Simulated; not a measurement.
# Pb10Te10: results and run times by method

The system is a slab of composition Pb10Te10. A run at the HSE06 level (20 atoms, 4×4×1 k mesh) finished in 67 s, on one NVIDIA GB300 GPU and 8 threads of an Arm Neoverse V2. Every run below took under five minutes.

Cell: 20 atoms, edges of 4.554, 4.554 and 41.980 Å, angles of 90°. Single point with forces, populations and analysis of states, computed with an electronic-structure code. Settings: plane waves to 420 eV with PAW; a 4×4×1 k mesh; no spin polarisation. HSE06 took 67 s on one NVIDIA GB300 GPU and 8 threads of an Arm Neoverse V2. Result: gap 1.27 eV, largest force 0.073 eV/Å.

Starting cell: 20 atoms, edges of 4.554, 4.554 and 41.980 Å, angles of 90°. Its atoms' positions may differ from those above. Relaxation of the atoms, computed with an electronic-structure code. Further output: populations. Settings: plane waves to 420 eV with PAW; a 6×6×1 k mesh; no spin polarisation. PBEsol took 17 s on one NVIDIA GB300 GPU and 8 threads of an Arm Neoverse V2. Result: gap 0.82 eV.

The HSE06 run was launched with `dft run in.yaml --threads 8 --pin off --max-ram 118750MiB --runs-dir r --events-out ev --progress --plain --backend cuda --devices 0,`.

Each time is the wall time of a single run on a host shared with other jobs, which makes it rough. Other jobs may have used the GPU too. The program was a development build of December 2026, and later builds may differ in speed. Gaps lie between the cell's highest filled and lowest empty level on the k mesh. The results hold for the settings shown, and need not be converged.
